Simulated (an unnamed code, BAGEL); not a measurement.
CH6AlNSi: results and run times by method

CH6AlNSi (SMILES [AlH2][N]1C[SiH2]1) has 10 atoms, and is taken here as neutral and with spin multiplicity 3, which need not be its ground state. A run at the r²SCAN50/def2-TZVPD level (214 basis functions) finished in 60 s in the unnamed code, on 2 threads of an Intel Xeon 6975P-C (Granite Rapids). Every run below took under five minutes.

Neighbour distances include: Si–N 1.71 Å, Al–N 1.76 Å, Si–C 1.83 Å, C–N 1.49 Å. Single point, computed with the unnamed code. Settings: def2-TZVPD (214 functions); unrestricted. r²SCAN50 took 60 s on 2 threads of an Intel Xeon 6975P-C (Granite Rapids). Result: energy −628.10622 hartree.

Neighbour distances include: Si–N 1.71 Å, Al–N 1.76 Å, Si–C 1.83 Å, C–N 1.49 Å. Single point, run with BAGEL 1.2.2. Settings: def2-SVP (94 functions); restricted open-shell; density fitting with qzvpp-jkfit. HF took 8.4 s on 1 thread of an Arm Neoverse V1. Result: energy −626.17487 hartree, dipole 11.33 D.

The r²SCAN50/def2-TZVPD run was launched with:
    dft run in.yaml --threads 2 --pin off --events-out ev --progress --plain --max-ram 4352MiB

Times are wall-clock times, each measured once on a shared host, where other jobs can slow it. The unnamed code was a development build of December 2026, and later builds may differ in speed. Unless noted, its times include a search for a lower state from other starts. The results hold for the settings shown, and need not be converged.
